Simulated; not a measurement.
CH6AlCuN: results and run times by method

CH6AlCuN has 10 atoms, and is taken here with a charge of +1 and with spin multiplicity 1. A run at the r²SCAN-D4/def2-SVP level (107 basis functions) took 2.4 s, on 2 threads of an Intel Xeon Platinum 8259CL (Cascade Lake). Every run below took under ten seconds.

Neighbour distances include: Cu–Al 2.44 Å, Cu–N 1.97 Å, Al–C 2.01 Å, C–N 1.51 Å. Single points, computed with an electronic-structure code. Hardware for each run: 2 threads of an Intel Xeon Platinum 8259CL (Cascade Lake).

Method     Basis                     Energy (hartree)  HOMO–LUMO gap (eV)  Wall time  Notes
r²SCAN-D4  def2-SVP (107 functions)  −1978.68256       4.05                2.4 s      no search from other starts
HF         STO-3G (43 functions)     −1953.78376       –                   2.2 s

No cost ratio is given, since the runs differ in settings.

The r²SCAN-D4/def2-SVP run was launched with:
    dft run input.yaml --threads 2 --pin off --max-ram 4350MiB --events-out events.jsonl --progress --plain --runs-dir runs

Times are wall-clock times, each measured once on a shared host, where other jobs can slow it. The times of the program are those of a development build of December 2026. Unless noted, its times include a search for a lower state from other starts. The results hold for the settings shown, and need not be converged.
